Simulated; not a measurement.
# How long does CCSD(T) take for CH4Al2S?

CH4Al2S has 8 atoms, and is taken here as neutral and with spin multiplicity 1. A run at the CCSD(T)/def2-TZVPP level (213 basis functions) finished in 57 s, on 2 threads of an Arm Neoverse V1. Every run below took under a minute.

Neighbour distances include: Al–S 2.40 Å, Al–Al 2.54 Å, C–S 1.79 Å, Al–C 1.79 Å. Single points, computed with an electronic-structure code. Settings: def2-TZVPP (213 functions). Each run used 2 threads of an Arm Neoverse V1.

| Method | Energy (hartree) | Correlation energy (hartree) | HOMO–LUMO gap (eV) | Wall time | Notes |
| --- | --- | --- | --- | --- | --- |
| PBE-D4 | −923.02987 | – | – | 3.3 s |  |
| r²SCAN-D4 | −923.41429 | – | – | 6.0 s |  |
| B3LYP-D4 | −923.59442 | – | – | 3.7 s |  |
| PBE0-D4 | −923.10677 | – | 2.68 | 3.8 s |  |
| ωB97M-V | −923.43354 | – | – | 12 s |  |
| CCSD(T) | −922.07966 | −0.57134 | – | 57 s | 16 frozen orbitals |

At the same numerical settings on the same kind of machine, r²SCAN-D4 took about 1.8 times as long as PBE-D4, ωB97M-V about 3.7 times and CCSD(T) about 17 times.

The CCSD(T) run was launched with `dft run in.yaml --threads 2 --pin off --events-out ev --progress --plain --max-ram 4352MiB`.

Times are wall-clock times, each measured once on a host shared with other jobs, which makes it rough. The program was a development build of December 2026, and later builds may differ in speed. Unless noted, its times include a search for a lower state from other starts. Results belong to these settings; their convergence is not shown here.
